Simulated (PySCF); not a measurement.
The cost of calculations on C5H7F3O2

C5H7F3O2 (SMILES CCCOC(=O)C(F)(F)F) has 17 atoms, and is taken here as neutral and with spin multiplicity 1. A run at the ωB97X-D3(BJ)/ma-def2-SVP level (215 basis functions) finished in 11 s in PySCF, on 1 thread of an Intel Xeon 6975P-C (Granite Rapids). Every run below took under a minute.

Neighbour distances: C–F 1.32 to 1.33 Å, C–O 1.20 to 1.44 Å, C–C 1.51 to 1.55 Å, C–H 1.10 Å. Single points, run with PySCF 2.14.0 (with in-house routines). Settings: density fitting. Each one ran with 1 thread of an Intel Xeon 6975P-C (Granite Rapids).

Method        Basis                        Energy (hartree)  HOMO–LUMO gap (eV)  Dipole (D)  Wall time  Notes
BLYP-D3(BJ)   6-311+G** (262 functions)    −644.82396        5.23                3.41        31 s
ωB97X-D3(BJ)  ma-def2-SVP (215 functions)  −644.42934        12.92               3.93        11 s       continuum solvent, dichloromethane

No cost ratio is given, since the runs differ in settings.

Each time is the wall time of a single run on a shared host, where other jobs can slow it. The results hold for the settings shown, and need not be converged.
